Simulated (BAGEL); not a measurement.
# What HF and B3LYP cost for C2H3ClO

C2H3ClO (SMILES ClC1CO1) has 7 atoms, and is taken here as neutral and with spin multiplicity 1. A run at the B3LYP/6-311+G** level (114 basis functions) took 8.7 s in BAGEL, on 1 thread of an Arm Neoverse V2. Every run below took under ten seconds.

Neighbour distances: C–Cl 1.75 Å, C–O 1.38 to 1.43 Å, C–C 1.45 Å, C–H 1.08 to 1.09 Å. Single points, run with BAGEL 1.2.2. Settings: 6-311+G** (114 functions); density fitting with qzvpp-jkfit. Each one ran with 1 thread of an Arm Neoverse V2.
- HF: 1.8 s; energy −611.83780 hartree, HOMO–LUMO gap 13.63 eV, dipole 2.64 D
- B3LYP: 8.7 s; energy −613.46137 hartree, HOMO–LUMO gap 8.21 eV, dipole 2.33 D
- PBE0: 9.0 s; energy −613.12253 hartree, HOMO–LUMO gap 8.74 eV, dipole 2.33 D

No ratio to HF is drawn for B3LYP or PBE0, because of a very short run.

The B3LYP run was launched with `BAGEL_NUM_THREADS=1 BAGEL dft.json > dft.out`.

Each time is the wall time of a single run on a shared host, where other jobs can slow it. Results belong to these settings; their convergence is not shown here.
